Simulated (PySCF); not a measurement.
# ScHOF2 at 2 levels of theory: results, times and hardware

The system is ScHOF2 in a periodic box. A run at the G₀W₀@PBE0 level (5 atoms, 1×1×1 k mesh) needed 24 s in PySCF, on 2 threads of an Intel Xeon at 2.7 GHz, building on an earlier run. Every run below took under a minute.

Cell: 5 atoms, edges of 12.000, 14.000 and 11.000 Å, angles of 90°. Single points, computed with PySCF 2.14.0. Settings: Gaussian basis def2-svp (all-electron); a 1×1×1 k mesh; no spin polarisation; integrals read from an earlier run. Hardware for each run: 2 threads of an Intel Xeon at 2.7 GHz.
- RPA@PBE (8 frozen bands; time includes a second solve with a finite-size correction): 36 s; correlation energy −6.288 eV/atom
- G₀W₀@PBE0 (8 frozen bands): 24 s; gap 11.70 eV

No ratio is drawn from the two times, because of a start from an earlier run. The 11.70 eV of G₀W₀@PBE0 is a quasiparticle gap; its starting point has 6.99 eV.

The G₀W₀@PBE0 run was launched with `OMP_NUM_THREADS=2 python -u run.py > log`.

Each time is the wall time of a single run on a host shared with other jobs, which makes it rough. Gaps lie between the cell's highest filled and lowest empty level on the k mesh. Results belong to these settings; their convergence is not shown here.
